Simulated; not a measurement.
What PBE and r²SCAN cost for Ag3CuO2

The system is a crystal of composition Ag3CuO2. A relaxation of cell and atoms at the r²SCAN+U level (12 atoms, 8×8×8 k mesh) needed 11 min, on 2 threads of an Intel Xeon 6975P-C (Granite Rapids).

Starting cell: 12 atoms, space group Ibam, edges of 6.556 Å, angles of 60°, 16.60 Å³ per atom. Relaxation of cell and atoms, computed with an electronic-structure code. Settings: plane waves to 500 eV with PAW; an 8×8×8 k mesh; no spin polarisation. r²SCAN+U (U = 4 eV on Cu) took 11 min on 2 threads of an Intel Xeon 6975P-C (Granite Rapids). Result: relaxed volume 16.38 Å³/atom, gap 0.32 eV.

Starting cell: 12 atoms, space group Ibam, edges of 6.635 Å, angles of 60°, 17.21 Å³ per atom. Relaxation of cell and atoms, computed with an electronic-structure code. Settings: plane waves to 420 eV with PAW; an 8×8×8 k mesh; no spin polarisation. PBE+U (U = 4 eV on Cu) took 9.2 min on 2 threads of an Intel Xeon 6975P-C (Granite Rapids). Result: relaxed volume 17.17 Å³/atom, gap 0.05 eV.

The r²SCAN+U run was launched with:
    dft run input.yaml --threads 2 --pin off --max-ram 5120MiB --backend cpu --events-out ev --progress --plain --runs-dir out

Each time is the wall time of a single run on a host shared with other jobs, which makes it rough. The times of the program are those of a development build of December 2026. Gaps are read on the k mesh, which can miss the band edges. Results belong to these settings; their convergence is not shown here.
